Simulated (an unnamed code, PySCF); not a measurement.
# C5H11B at 6 levels of theory: results, times and hardware

C5H11B (SMILES BCC(C)C=C) has 17 atoms, and is taken here as neutral and with spin multiplicity 1. A run at the CCSD(T)/def2-SVP level (139 basis functions) needed 39 s in the unnamed code, on 2 threads of an Intel Xeon Platinum 8259CL (Cascade Lake).

Neighbour distances: C–C 1.32 to 1.54 Å, B–C 1.57 Å, C–H 1.08 to 1.10 Å, B–H 1.17 Å. NMR calculations, computed with PySCF 2.14.0 (with in-house routines). Settings: density fitting. Hardware for each run: 1 thread of an Arm Neoverse V1.
- OLYP (6-311G**, 174 functions): mean C shielding 112.2 ppm, mean H shielding 28.27 ppm, HOMO–LUMO gap 3.97 eV
- PBE (pcSseg-1, 157 functions; continuum solvent, chloroform; also field gradients and a triplet excitation): mean C shielding 103.0 ppm, mean H shielding 27.71 ppm, HOMO–LUMO gap 3.96 eV
- PBE0 (pcSseg-1, 157 functions; also field gradients and fields on a grid): mean C shielding 108.3 ppm, mean H shielding 27.92 ppm, HOMO–LUMO gap 6.06 eV

No ratio to PBE/pcSseg-1 is drawn for PBE0/pcSseg-1, since the runs differ in settings.

Another geometry was used too. Neighbour distances: C–C 1.34 to 1.54 Å, B–C 1.56 Å, C–H 1.10 to 1.13 Å, B–H 1.22 Å. Single points, computed with the unnamed code. Hardware for each run: 2 threads of an Intel Xeon Platinum 8259CL (Cascade Lake).
- MP2 (def2-TZVPP, 340 functions; 6 frozen orbitals): 19 s; energy −221.41687 hartree, correlation energy −0.95347 hartree
- CCSD(T) (def2-SVP, 139 functions; 6 frozen orbitals): 39 s; energy −221.11762 hartree, correlation energy −0.89150 hartree

No ratio is drawn from the two times, since the runs differ in settings.

Neighbour distances: C–C 1.32 to 1.54 Å, B–C 1.57 Å, C–H 1.08 to 1.10 Å, B–H 1.17 Å. Single point, computed with the unnamed code. Settings: def2-SVP (139 functions); no search from other starts. r²SCAN-D4 took 4.8 s on 2 threads of an Intel Xeon Platinum 8259CL (Cascade Lake). Result: energy −221.63976 hartree, HOMO–LUMO gap 4.62 eV.

The CCSD(T)/def2-SVP run was launched with `dft run input.yaml --threads 2 --pin off --max-ram 5220MiB --events-out events.jsonl --progress --plain --runs-dir runs`.

Each time is the wall time of a single run on a host shared with other jobs, which makes it rough. The unnamed code was a development build of December 2026, and later builds may differ in speed. Unless noted, its times include a search for a lower state from other starts. Results belong to these settings; their convergence is not shown here.
